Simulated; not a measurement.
# Timings for Zn2H2Cl2: PBE, PBE0 and more

Zn2H2Cl2 has 6 atoms, and is taken here as neutral and with spin multiplicity 3, which need not be its ground state. A run at the PBE0-D4/def2-TZVP level (182 basis functions) took 13 s, on 4 threads of an Intel Xeon Platinum 8259CL (Cascade Lake). Every run below took under a minute.

Neighbour distances: Zn–Zn 2.42 Å, Zn–Cl 2.12 Å, Zn–H 1.65 Å. Single points, computed with an electronic-structure code. Settings: def2-TZVP (182 functions); unrestricted; no search from other starts. Hardware for each run: 4 threads of an Intel Xeon Platinum 8259CL (Cascade Lake).

| Method | Energy (hartree) | Wall time | Notes |
| --- | --- | --- | --- |
| PBE-D4 | −4479.45078 | 4.6 s | started from an earlier run |
| r²SCAN-D4 | −4480.27371 | 12 s | started from an earlier run |
| PBE0-D4 | −4479.54713 | 13 s |  |

No ratio to PBE-D4 is drawn for r²SCAN-D4 or PBE0-D4, because of different settings or a start from an earlier run.

The PBE0-D4 run was launched with `dft run in.yaml --threads 4 --pin off --events-out ev --progress --plain --max-ram 3916MiB`.

Each time is the wall time of a single run on a shared host, where other jobs can slow it. The times of the program are those of a development build of December 2026. Results belong to these settings; their convergence is not shown here.
